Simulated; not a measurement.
# Timings for C2B: PBE, CCSDT(Q) and more

C2B has 3 atoms, and is taken here as neutral and with spin multiplicity 6, which need not be its ground state. A run at the CCSDT(Q)/cc-pVTZ level (90 basis functions) finished in 22 s, on one NVIDIA H100 GPU and 2 threads of an AMD EPYC 7R13 (Zen 3). Every run below took under a minute.

Neighbour distances: C–C 1.24 Å, B–C 1.42 Å. Single points, computed with an electronic-structure code. Settings: cc-pVTZ (90 functions); unrestricted.

| Method | Energy (hartree) | Correlation energy (hartree) | Dipole (D) | Wall time | Hardware | Notes |
| --- | --- | --- | --- | --- | --- | --- |
| PBE | −100.49355 | – | – | 2.1 s | 1 × NVIDIA H100 + 2 threads, AMD EPYC 7R13 (Zen 3) |  |
| r²SCAN | −100.59421 | – | 1.39 | 3.4 s | 1 × NVIDIA H100 + 2 threads, AMD EPYC 7R13 (Zen 3) | also forces |
| HF | −100.10785 | – | – | 1.1 s | 1 thread, AMD EPYC 7R13 (Zen 3) |  |
| B3LYP | −100.63214 | – | – | 1.5 s | 1 × NVIDIA H100 + 2 threads, AMD EPYC 7R13 (Zen 3) |  |
| ωB97M-V | −100.58642 | – | 1.27 | 2.4 s | 1 × NVIDIA H100 + 2 threads, AMD EPYC 7R13 (Zen 3) | also forces |
| ωB97X-V | −100.58181 | – | – | 1.9 s | 1 × NVIDIA H100 + 2 threads, AMD EPYC 7R13 (Zen 3) |  |
| B2PLYP | −100.53312 | – | – | 1.8 s | 1 × NVIDIA H100 + 2 threads, AMD EPYC 7R13 (Zen 3) | 3 frozen orbitals |
| RPA@PBE | −100.55307 | −0.47392 | – | 2.6 s | 1 × NVIDIA H100 + 2 threads, AMD EPYC 7R13 (Zen 3) | 3 frozen orbitals |
| CCSD(T) | −100.38777 | −0.27992 | – | 10 s | 1 × NVIDIA H100 + 2 threads, AMD EPYC 7R13 (Zen 3) | 3 frozen orbitals; also forces |
| CCSDT(Q) | −100.39022 | −0.28237 | – | 22 s | 1 × NVIDIA H100 + 2 threads, AMD EPYC 7R13 (Zen 3) | 3 frozen orbitals |

No ratio to PBE is drawn for the higher levels, because of different settings or searches for a lower state. CCSDT(Q) lies 2.45 millihartree below CCSD(T).

The CCSDT(Q) run was launched with `dft run in.yaml --threads 2 --pin off --events-out ev --progress --plain --max-ram 16896MiB --backend cuda --devices 0, --max-vram 18GiB`.

Times are wall-clock times, each measured once on a host shared with other jobs, which makes it rough. Other jobs may have used the GPU too. The program was a development build of December 2026, and later builds may differ in speed. Unless noted, its times include a search for a lower state from other starts. Results belong to these settings; their convergence is not shown here.
